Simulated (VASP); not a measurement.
# Ge2Si4 at 3 levels of theory: results, times and hardware

The system is an interface cell of composition Ge2Si4. A run at the HSE06 level (6 atoms, 4×4×2 k mesh) took 42 min in VASP, with 1 MPI rank on an AMD EPYC 7R13 (Zen 3).

Cell: 6 atoms, edges of 3.842, 3.842 and 9.574 Å, angles of 90°, 90° and 120°. Single points with forces and stress, computed with VASP 6.6.1. Settings: no spin polarisation.

| Method | Basis | k mesh | Gap (eV) | Largest force (eV/Å) | Wall time | Hardware | Notes |
| --- | --- | --- | --- | --- | --- | --- | --- |
| PBEsol | PAW (Ge_d, Si), 410 eV | 6×6×3 | 0.40 | 0.011 | 35 s | 1 MPI rank, Intel Xeon Platinum 8481C (Sapphire Rapids) |  |
| r²SCAN | PAW (Ge_d, Si), 450 eV | 4×4×2 | 0.70 | 0.045 | 1.7 min | 1 MPI rank, Intel Xeon (Emerald Rapids) | also fields on a grid |
| HSE06 | PAW (Ge_d, Si), 410 eV | 4×4×2 | 1.08 | 0.054 | 42 min | 1 MPI rank, AMD EPYC 7R13 (Zen 3) | also fields on a grid |

No ratio to PBEsol is drawn for r²SCAN or HSE06, since the runs differ in hardware and settings. The times of r²SCAN and HSE06 include a first step with PBE, which took 19 s and 31 s.

Each step of the HSE06 run was launched with `mpirun -np 1 vasp_std > vasp.out`.

Times are wall-clock times, each measured once on a shared host, where other jobs can slow it. Gaps lie between the cell's highest filled and lowest empty level on the k mesh. Results belong to these settings; their convergence is not shown here.
